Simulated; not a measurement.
# What BLYP and CCSD(T) cost for BGeH5Se

BGeH5Se (SMILES B[Se][GeH3]) has 8 atoms, and is taken here as neutral and with spin multiplicity 1. A run at the CCSD(T)/def2-TZVPP level (197 basis functions) needed 69 s, on 4 threads of an Arm Neoverse V2.

Neighbour distances: Ge–Se 2.37 Å, B–Se 1.90 Å, Ge–H 1.53 Å, B–H 1.19 Å. Single points, computed with an electronic-structure code. Hardware for each run: 4 threads of an Arm Neoverse V2.

| Method | Basis | Energy (hartree) | Correlation energy (hartree) | HOMO–LUMO gap (eV) | Dipole (D) | Wall time | Notes |
| --- | --- | --- | --- | --- | --- | --- | --- |
| BLYP-D4 | def2-TZVPP (197 functions) | −4506.51902 | – | 4.21 | – | 1.6 s |  |
| revPBE-D4 | def2-TZVPP (197 functions) | −4506.08863 | – | 4.27 | – | 1.4 s |  |
| B97M-V | def2-TZVPP (197 functions) | −4505.62753 | – | 4.73 | – | 7.5 s |  |
| r²SCAN-D4 | def2-TZVPP (197 functions) | −4506.40172 | – | 4.75 | 1.25 | 3.5 s | also forces |
| HSE06-D4 | def2-TZVPP (197 functions) | −4505.85925 | – | 5.38 | – | 2.5 s |  |
| LC-ωPBE | def2-TZVPP (197 functions) | −4505.81730 | – | 10.88 | – | 1.9 s |  |
| PBE0-D4 | def2-TZVPP (197 functions) | −4505.85850 | – | 6.16 | – | 2.1 s |  |
| PBE-QIDH | def2-TZVPP (197 functions) | −4505.20666 | – | – | – | 3.9 s | 19 frozen orbitals |
| MP2 | def2-QZVPP (385 functions) | −4504.14590 | −1.21435 | – | – | 14 s | 19 frozen orbitals |
| RPA@PBE | def2-TZVPP (197 functions) | −4503.83485 | −1.05254 | – | – | 3.1 s | 19 frozen orbitals |
| CCSD(T) | def2-TZVPP (197 functions) | −4503.53653 | −0.69548 | – | – | 69 s | 19 frozen orbitals |

At the same numerical settings on the same kind of machine, PBE-QIDH/def2-TZVPP took about 2.4 times as long as BLYP-D4/def2-TZVPP, RPA@PBE/def2-TZVPP about 1.9 times and CCSD(T)/def2-TZVPP about 43 times. No ratio to BLYP-D4/def2-TZVPP is drawn for r²SCAN-D4/def2-TZVPP or MP2/def2-QZVPP, since the runs differ in settings.

The CCSD(T)/def2-TZVPP run was launched with `dft run in.yaml --threads 4 --pin off --events-out ev --progress --plain --max-ram 10444MiB`.

Times are wall-clock times, each measured once on a shared host, where other jobs can slow it. The program was a development build of December 2026, and later builds may differ in speed. Unless noted, its times include a search for a lower state from other starts. The results hold for the settings shown, and need not be converged.
